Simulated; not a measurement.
# What HF and r²SCAN cost for InAlOF2

InAlOF2 has 5 atoms, and is taken here as neutral and with spin multiplicity 1. A run at the r²SCAN-D4/def2-SVP level (86 basis functions) took 0.94 s, on 1 thread of an AMD EPYC 9R45 (Zen 5). Every run below took under ten seconds.

Neighbour distances: In–F 2.08 Å, In–O 2.37 Å, Al–F 1.64 Å, Al–O 1.59 Å. Single points, run with an electronic-structure code. Each run used 1 thread of an AMD EPYC 9R45 (Zen 5).
- r²SCAN-D4 (def2-SVP, 86 functions; no search from other starts; core potential): 0.94 s; energy −707.21197 hartree, HOMO–LUMO gap 1.47 eV
- HF (STO-3G, 51 functions): 0.42 s; energy −6191.71682 hartree

No ratio is drawn from the two times, since the runs differ in settings.

The r²SCAN-D4/def2-SVP run was launched with `dft run input.yaml --threads 1 --pin off --max-ram 2610MiB --events-out events.jsonl --progress --plain --runs-dir runs`.

Times are wall-clock times, each measured once on a host shared with other jobs, which makes it rough. The times of the program are those of a development build of December 2026. Unless noted, its times include a search for a lower state from other starts. The results hold for the settings shown, and need not be converged.
